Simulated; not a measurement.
How long does r²SCAN take for C4H8O2Se?

C4H8O2Se (SMILES C[Se]C1OCCO1) has 15 atoms, and is taken here as neutral and with spin multiplicity 1. A run at the r²SCAN-D4/def2-SVP level (156 basis functions) finished in 2.2 s, on 4 threads of an Intel Xeon Platinum 8175M (Skylake). Every run below took under ten seconds.

Neighbour distances: C–Se 1.95 to 2.04 Å, C–O 1.37 to 1.42 Å, C–C 1.54 Å, C–H 1.09 to 1.10 Å. Single points, run with an electronic-structure code. Hardware for each run: 4 threads of an Intel Xeon Platinum 8175M (Skylake).

Method     Basis                     Energy (hartree)  Wall time  Notes
r²SCAN-D4  def2-SVP (156 functions)  −2708.51530       2.2 s      no search from other starts
HF         STO-3G (56 functions)     −2675.54513       0.40 s

No ratio is drawn from the two times, since the runs differ in settings.

The r²SCAN-D4/def2-SVP run was launched with:
    dft run input.yaml --threads 4 --pin off --max-ram 7830MiB --events-out events.jsonl --progress --plain --runs-dir runs

Times are wall-clock times, each measured once on a host shared with other jobs, which makes it rough. The program was a development build of December 2026, and later builds may differ in speed. Unless noted, its times include a search for a lower state from other starts. Results belong to these settings; their convergence is not shown here.
